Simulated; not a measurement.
# The cost of calculations on C4H11PSSi

C4H11PSSi (SMILES P[SiH2]SC1CCC1) has 18 atoms, and is taken here as neutral and with spin multiplicity 1. A run at the r²SCAN-D4/def2-SVP level (165 basis functions) finished in 4.5 s, on 4 threads of an Arm Neoverse N1. Every run below took under ten seconds.

Neighbour distances include: Si–S 2.14 Å, Si–P 2.24 Å, C–S 1.83 Å, C–C 1.53 to 1.54 Å. Single points, run with an electronic-structure code. Each one ran with 4 threads of an Arm Neoverse N1.

| Method | Basis | Energy (hartree) | Wall time | Notes |
| --- | --- | --- | --- | --- |
| r²SCAN-D4 | def2-SVP (165 functions) | −1187.46425 | 4.5 s | no search from other starts |
| HF | STO-3G (58 functions) | −1171.75402 | 0.40 s |  |

No cost ratio is given, since the runs differ in settings.

The r²SCAN-D4/def2-SVP run was launched with `dft run input.yaml --threads 4 --pin off --max-ram 7830MiB --events-out events.jsonl --progress --plain --runs-dir runs`.

Each time is the wall time of a single run on a host shared with other jobs, which makes it rough. The times of the program are those of a development build of December 2026. Unless noted, its times include a search for a lower state from other starts. Results belong to these settings; their convergence is not shown here.
